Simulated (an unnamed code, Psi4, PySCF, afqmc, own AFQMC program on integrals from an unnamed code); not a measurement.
# What PBE and CCSDT(Q) cost for GeH3

GeH3 has 4 atoms, and is taken here as neutral and with spin multiplicity 2. A run at the CCSDT(Q)/cc-pVTZ level (85 basis functions) needed 58 s in the unnamed code, on 1 thread of an Intel Xeon Platinum 8488C (Sapphire Rapids).

Neighbour distances: Ge–H 1.54 Å. The geometry need not be a minimum. Single points, computed with the unnamed code.

| Method | Basis | Energy (hartree) | Correlation energy (hartree) | Wall time | Hardware | Notes |
| --- | --- | --- | --- | --- | --- | --- |
| PBE | cc-pVTZ (85 functions) | −2078.45935 | – | 1.1 s | 1 thread, Intel Xeon Platinum 8488C (Sapphire Rapids) | unrestricted |
| revPBE | cc-pVTZ (85 functions) | −2078.62582 | – | 1.1 s | 1 thread, Intel Xeon Platinum 8488C (Sapphire Rapids) | unrestricted |
| r²SCAN | cc-pVTZ (85 functions) | −2078.77429 | – | 2.3 s | 1 thread, Intel Xeon Platinum 8488C (Sapphire Rapids) | unrestricted |
| HF | cc-pVTZ (85 functions) | −2077.10827 | – | 0.66 s | 1 thread, Intel Xeon Platinum 8488C (Sapphire Rapids) | unrestricted |
| B3LYP | cc-pVTZ (85 functions) | −2078.83804 | – | 1.3 s | 1 thread, Intel Xeon Platinum 8488C (Sapphire Rapids) | unrestricted |
| HSE06 | cc-pVTZ (85 functions) | −2078.51890 | – | 1.5 s | 1 thread, Intel Xeon Platinum 8488C (Sapphire Rapids) | unrestricted |
| PBE0 | cc-pVTZ (85 functions) | −2078.51894 | – | 1.3 s | 1 thread, Intel Xeon Platinum 8488C (Sapphire Rapids) | unrestricted |
| B2PLYP | cc-pVTZ (85 functions) | −2078.36631 | – | 1.8 s | 1 thread, Intel Xeon Platinum 8488C (Sapphire Rapids) | 14 frozen orbitals; unrestricted |
| MP2 | def2-QZVPP (179 functions) | −2077.62430 | −0.51265 | 4.4 s | 4 threads, Intel Xeon at 2.5 GHz | 9 frozen orbitals; unrestricted |
| RPA@PBE | cc-pVTZ (85 functions) | −2077.33547 | −0.25320 | 1.5 s | 1 thread, Intel Xeon Platinum 8488C (Sapphire Rapids) | 14 frozen orbitals; unrestricted |
| SC-NEVPT2(5,6) | cc-pVDZ (42 functions) | −2077.12804 | – | 17 s | 1 thread, Intel Xeon at 2.5 GHz | frozen core; restricted open-shell; also forces |
| CCSD(T) | cc-pVTZ (85 functions) | −2077.24864 | −0.14035 | 2.3 s | 1 thread, Intel Xeon Platinum 8488C (Sapphire Rapids) | 14 frozen orbitals; unrestricted |
| CCSD(T) | def2-QZVPP (179 functions) | −2077.25829 | −0.14664 | 2.6 min | 1 thread, Intel Xeon Platinum 8488C (Sapphire Rapids) | 14 frozen orbitals; unrestricted |
| CCSDT(Q) | cc-pVTZ (85 functions) | −2077.24941 | −0.14112 | 58 s | 1 thread, Intel Xeon Platinum 8488C (Sapphire Rapids) | 14 frozen orbitals; unrestricted |
| CCSDTQ | 6-31G | −2076.78117 | −0.07011 | 7.5 s | 1 × NVIDIA H100 + 1 thread, AMD EPYC 7R13 (Zen 3) | 14 frozen orbitals; unrestricted |
| full CI | 6-31G | −2076.78111 | – | 19 s | 1 thread, Arm Neoverse V1 | 14 frozen orbitals; restricted open-shell |

No ratio to PBE/cc-pVTZ is drawn for the higher levels, because of different hardware or settings or searches for a lower state. CCSDT(Q)/cc-pVTZ lies 0.77 millihartree below CCSD(T)/cc-pVTZ.

The geometry is the same as above. Single points, computed with afqmc (an in-house AFQMC program). Settings: unrestricted; 7 correlated electrons; integrals made beforehand.

| Method | Basis | Energy (hartree) | Hardware | Notes |
| --- | --- | --- | --- | --- |
| AFQMC/HF | cc-pVDZ (42 functions) | −2077.15345 | 1 thread, Intel Xeon Platinum 8488C (Sapphire Rapids) | phaseless, with the HF trial state; statistical error 0.90 millihartree |
| AFQMC/HF | cc-pVTZ (85 functions) | −2077.25022 | 1 × NVIDIA H100 + 2 threads, AMD EPYC 7R13 (Zen 3) | phaseless, with the HF trial state; statistical error 0.77 millihartree |

Neighbour distances: Ge–H 1.54 Å. Single points, run with Psi4 1.11. Settings: def2-TZVPP (90 functions); unrestricted.

| Method | Energy (hartree) | Correlation energy (hartree) | Dipole (D) | Hardware | Notes |
| --- | --- | --- | --- | --- | --- |
| PBE | −2078.42176 | – | 0.03 | 1 thread, Intel Xeon 6975P-C (Granite Rapids) | also forces |
| r²SCAN | −2078.73590 | – | 0.04 | 1 thread, Intel Xeon 6975P-C (Granite Rapids) | also forces |
| HF | −2077.06889 | – | 0.07 | 1 thread, Intel Xeon 6975P-C (Granite Rapids) |  |
| HSE06 | −2078.47438 | – | 0.03 | 1 thread, Intel Xeon 6975P-C (Granite Rapids) | also forces |
| DSD-PBEP86 | −2077.92624 | – | – | 1 thread, Intel Xeon 6975P-C (Granite Rapids) | 9 frozen orbitals; density fitting for correlation |
| MP2 | −2077.31917 | −0.25028 | – | 1 thread, Intel Xeon 6975P-C (Granite Rapids) | 9 frozen orbitals |
| MP3 | −2077.32551 | −0.25662 | – | 1 thread, Intel Xeon 6975P-C (Granite Rapids) | 9 frozen orbitals |
| CCSD(T) | −2077.34376 | −0.27486 | – | 1 thread, Intel Xeon Platinum 8488C (Sapphire Rapids) | 9 frozen orbitals |

MP2 gives 91 % of the correlation energy of CCSD(T).

Neighbour distances: Ge–H 1.54 Å. Single points, computed with PySCF 2.14.0. Settings: 6-31G* (38 functions); unrestricted. Hardware for each run: 1 thread of an Arm Neoverse V2.

| Method | Energy (hartree) | Correlation energy (hartree) | Dipole (D) | Notes |
| --- | --- | --- | --- | --- |
| PBE | −2078.13300 | – | 0.15 |  |
| r²SCAN | −2078.44016 | – | 0.09 |  |
| B3LYP | −2078.50774 | – | 0.09 |  |
| B2PLYP | −2078.07303 | – | – | 9 frozen orbitals |
| CCSD(T) | −2077.01804 | −0.24697 | – | 9 frozen orbitals |

No ratio to PBE is drawn for the higher levels, since the runs differ in settings.

The CCSDT(Q)/cc-pVTZ run was launched with `dft run in.yaml --threads 1 --pin off --events-out ev --progress --plain --max-ram 2393MiB`.

Times are wall-clock times, each measured once on a host shared with other jobs, which makes it rough. Other jobs may have used the GPU too. The times of the unnamed code are those of a development build of December 2026. Unless noted, its times include a search for a lower state from other starts. Results belong to these settings; their convergence is not shown here.
